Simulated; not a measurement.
Timings for TiH2SeOF2: PBE, CCSD(T) and more

TiH2SeOF2 (SMILES [OH][Ti]([F])([F])[SeH]) has 7 atoms, and is taken here as neutral and with spin multiplicity 1. A run at the CCSD(T)/def2-TZVPP level (233 basis functions) took 3.8 s, on one NVIDIA H100 GPU and 2 threads of an AMD EPYC 7R13 (Zen 3). Every run below took under a minute.

Neighbour distances include: Ti–Se 2.42 Å, Ti–F 1.75 Å, Ti–O 1.76 Å, Se–H 1.47 Å. Single points, run with an electronic-structure code.

Method     Basis                       Energy (hartree)  Correlation energy (hartree)  HOMO–LUMO gap (eV)  Dipole (D)  Wall time  Hardware                                            Notes
PBE-D4     def2-TZVPP (233 functions)  −3526.69272       –                             2.84                2.02        4.0 s      2 threads, AMD EPYC 7R13 (Zen 3)                    also forces
r²SCAN-D4  def2-TZVPP (233 functions)  −3527.37533       –                             3.17                2.02        8.6 s      2 threads, AMD EPYC 7R13 (Zen 3)                    also forces
B3LYP-D4   def2-TZVPP (233 functions)  −3527.57982       –                             4.41                2.06        8.5 s      2 threads, AMD EPYC 7R13 (Zen 3)                    also forces
PBE0-D4    def2-TZVPP (233 functions)  −3526.75905       –                             4.91                –           6.0 s      2 threads, AMD EPYC 7R13 (Zen 3)
ωB97M-V    def2-TZVPP (233 functions)  −3527.24076       –                             9.22                2.09        20 s       2 threads, AMD EPYC 7R13 (Zen 3)                    also forces
B2PLYP     def2-TZVPP (233 functions)  −3526.82526       –                             –                   –           12 s       2 threads, AMD EPYC 7R13 (Zen 3)                    17 frozen orbitals
MP2        def2-QZVPP (413 functions)  −3525.44536       −1.85945                      –                   –           3.7 s      1 × NVIDIA H100 + 2 threads, AMD EPYC 7R13 (Zen 3)  17 frozen orbitals
CCSD(T)    def2-TZVPP (233 functions)  −3525.02744       −1.51674                      –                   –           3.8 s      1 × NVIDIA H100 + 2 threads, AMD EPYC 7R13 (Zen 3)  17 frozen orbitals

At the same numerical settings on the same kind of machine, r²SCAN-D4/def2-TZVPP took about 2.1 times as long as PBE-D4/def2-TZVPP, and ωB97M-V/def2-TZVPP about 5.0 times. No ratio to PBE-D4/def2-TZVPP is drawn for some of the others, since the runs differ in hardware or settings.

Neighbour distances at the start include: Ti–Se 2.38 Å, Ti–F 1.71 Å, Ti–O 1.67 Å, Se–H 1.45 Å. Geometry optimisation, run with an electronic-structure code. Settings: def2-TZVP (198 functions). PBE0-D4 took 49 s on one NVIDIA H100 GPU and 2 threads of an AMD EPYC 7R13 (Zen 3). Result: energy −3526.75314 hartree, dipole 2.08 D.

The CCSD(T)/def2-TZVPP run was launched with:
    dft run in.yaml --threads 2 --pin off --events-out ev --progress --plain --max-ram 22528MiB --backend cuda --devices 0, --max-vram 18GiB

Times are wall-clock times, each measured once on a host shared with other jobs, which makes it rough. Other jobs may have used the GPU too. The times of the program are those of a development build of December 2026. Unless noted, its times include a search for a lower state from other starts. The results hold for the settings shown, and need not be converged.
